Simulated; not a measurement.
# The cost of calculations on CH3BBrF

CH3BBrF (SMILES Br.C=BF) has 7 atoms, and is taken here as neutral and with spin multiplicity 1. A geometry optimisation at the PBE0/def2-SVP level (89 basis functions) took 44 s, on 2 threads of an Arm Neoverse N1.

Neighbour distances: B–F 1.28 Å, B–C 1.39 Å, Br–H 1.45 Å, C–H 1.08 Å. No bond of normal length joins CH2BF and HBr, which come within 1.92 Å. Single points, run with an electronic-structure code. Hardware for each run: 2 threads of an Intel Xeon Platinum 8259CL (Cascade Lake).

| Method | Basis | Energy (hartree) | HOMO–LUMO gap (eV) | Wall time | Notes |
| --- | --- | --- | --- | --- | --- |
| r²SCAN-D4 | def2-SVP (89 functions) | −2738.21890 | 4.46 | 1.2 s | no search from other starts |
| HF | STO-3G (36 functions) | −2706.16330 | – | 0.24 s |  |

No cost ratio is given, since the runs differ in settings.

Neighbour distances at the start: B–F 1.28 Å, B–C 1.39 Å, Br–H 1.48 Å, C–H 1.09 Å. No bond of normal length joins CH2BF and HBr, which come within 2.30 Å. Geometry optimisation, computed with an electronic-structure code. Settings: def2-SVP (89 functions). PBE0 took 44 s on 2 threads of an Arm Neoverse N1. Result: energy −2737.83403 hartree, dipole 3.18 D.

The PBE0/def2-SVP run was launched with `dft run input.yaml --threads 2 --pin off --max-ram 3072MiB --backend cpu --events-out ev --progress --plain --runs-dir out`.

Each time is the wall time of a single run on a host shared with other jobs, which makes it rough. The program was a development build of December 2026, and later builds may differ in speed. Unless noted, its times include a search for a lower state from other starts. The results hold for the settings shown, and need not be converged.
